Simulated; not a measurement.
# What HF and r²SCAN cost for C5H5Cl3O

C5H5Cl3O (SMILES C=COC(=C)C(Cl)(Cl)Cl) has 14 atoms, and is taken here as neutral and with spin multiplicity 1. A run at the r²SCAN-D4/def2-SVP level (163 basis functions) took 2.8 s, on 4 threads of an Arm Neoverse V2.

Neighbour distances: C–Cl 1.76 to 1.79 Å, C–O 1.36 to 1.37 Å, C–C 1.32 to 1.51 Å, C–H 1.07 to 1.08 Å. Single points, computed with an electronic-structure code. Each run used 4 threads of an Arm Neoverse V2.

| Method | Basis | Energy (hartree) | Wall time | Notes |
| --- | --- | --- | --- | --- |
| r²SCAN-D4 | def2-SVP (163 functions) | −1648.42212 | 2.8 s | no search from other starts |
| HF | STO-3G (62 functions) | −1627.40553 | 0.28 s |  |

No ratio is drawn from the two times, since the runs differ in settings.

The r²SCAN-D4/def2-SVP run was launched with `dft run input.yaml --threads 4 --pin off --max-ram 7830MiB --events-out events.jsonl --progress --plain --runs-dir runs`.

Each time is the wall time of a single run on a shared host, where other jobs can slow it. The times of the program are those of a development build of December 2026. Unless noted, its times include a search for a lower state from other starts. The results hold for the settings shown, and need not be converged.
